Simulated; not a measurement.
# What HF and B3LYP cost for C6H12

C6H12 (SMILES C=C(C)CCC) has 18 atoms, and is taken here as neutral and with spin multiplicity 3, which need not be its ground state. A run at the B3LYP/6-31G* level (114 basis functions) took 29 s, on 1 thread of an Arm Neoverse V2.

Neighbour distances: C–C 1.33 to 1.53 Å, C–H 1.08 to 1.10 Å. Single points, run with an electronic-structure code. Settings: unrestricted. Each one ran with 1 thread of an Arm Neoverse V2.

| Method | Basis | Energy (hartree) | Wall time |
| --- | --- | --- | --- |
| HF | 3-21G (78 functions) | −232.75031 | 2.9 s |
| B3LYP | 6-31G* (114 functions) | −235.68807 | 29 s |

No ratio is drawn from the two times, since the runs differ in settings.

The B3LYP/6-31G* run was launched with `dft run in.yaml --threads 1 --pin off --max-ram 3480MiB --events-out events.jsonl --progress --plain --runs-dir runs`.

Each time is the wall time of a single run on a host shared with other jobs, which makes it rough. The times of the program are those of a development build of December 2026. Unless noted, its times include a search for a lower state from other starts. The results hold for the settings shown, and need not be converged.
